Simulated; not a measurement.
# How long does r²SCAN take for SnSiNH4Cl?

SnSiNH4Cl (SMILES Cl[SiH]1[NH2+][SnH-]1) has 8 atoms, and is taken here as neutral and with spin multiplicity 1. A run at the r²SCAN-D4/def2-SVP level (96 basis functions) took 4.5 s, on 1 thread of an Arm Neoverse V1. Every run below took under ten seconds.

Neighbour distances include: Sn–Si 2.54 Å, Sn–N 2.40 Å, Si–Cl 2.05 Å, Si–N 1.84 Å. Single points, computed with an electronic-structure code. Each run used 1 thread of an Arm Neoverse V1.
- r²SCAN-D4 (def2-SVP, 96 functions; no search from other starts; core potential): 4.5 s; energy −1020.92234 hartree, HOMO–LUMO gap 3.80 eV
- HF (STO-3G, 54 functions): 0.95 s; energy −6759.59673 hartree

No cost ratio is given, since the runs differ in settings.

The r²SCAN-D4/def2-SVP run was launched with `dft run input.yaml --threads 1 --pin off --max-ram 2610MiB --events-out events.jsonl --progress --plain --runs-dir runs`.

Each time is the wall time of a single run on a shared host, where other jobs can slow it. The times of the program are those of a development build of December 2026. Unless noted, its times include a search for a lower state from other starts. The results hold for the settings shown, and need not be converged.
